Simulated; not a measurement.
What PBE and CCSD(T) cost for CAlFO2

CAlFO2 has 5 atoms, and is taken here with a charge of +1 and with spin multiplicity 2. A run at the CCSD(T)/def2-TZVPP level (166 basis functions) took 2.3 min, on 2 threads of an Arm Neoverse V2. Every run below took under five minutes.

Neighbour distances: Al–F 1.63 Å, Al–O 1.75 Å, Al–C 1.91 Å, C–O 1.17 to 1.37 Å. Single points, run with an electronic-structure code. Settings: unrestricted. Each one ran with 2 threads of an Arm Neoverse V2.

Method     Basis                       Energy (hartree)  Correlation energy (hartree)  Wall time  Notes
PBE-D4     def2-TZVPP (166 functions)  −530.27074        –                             2.4 s
r²SCAN-D4  def2-TZVPP (166 functions)  −530.53265        –                             6.0 s
B3LYP-D4   def2-TZVPP (166 functions)  −530.70359        –                             3.3 s
PBE0-D4    def2-TZVPP (166 functions)  −530.27034        –                             3.1 s
ωB97M-V    def2-TZVPP (166 functions)  −530.59849        –                             12 s
B2PLYP     def2-TZVPP (166 functions)  −530.39639        –                             5.5 s      9 frozen orbitals
MP2        def2-QZVPP (298 functions)  −529.79998        −0.95287                      23 s       9 frozen orbitals
CCSD(T)    def2-TZVPP (166 functions)  −529.76120        −0.93430                      2.3 min    9 frozen orbitals

No ratio to PBE-D4/def2-TZVPP is drawn for the higher levels, because of different settings or searches for a lower state. The T1 diagnostic reaches 0.045, so coupled cluster is less dependable here than usual.

The CCSD(T)/def2-TZVPP run was launched with:
    dft run in.yaml --threads 2 --pin off --events-out ev --progress --plain --max-ram 4352MiB

Each time is the wall time of a single run on a shared host, where other jobs can slow it. The times of the program are those of a development build of December 2026. Unless noted, its times include a search for a lower state from other starts. The results hold for the settings shown, and need not be converged.
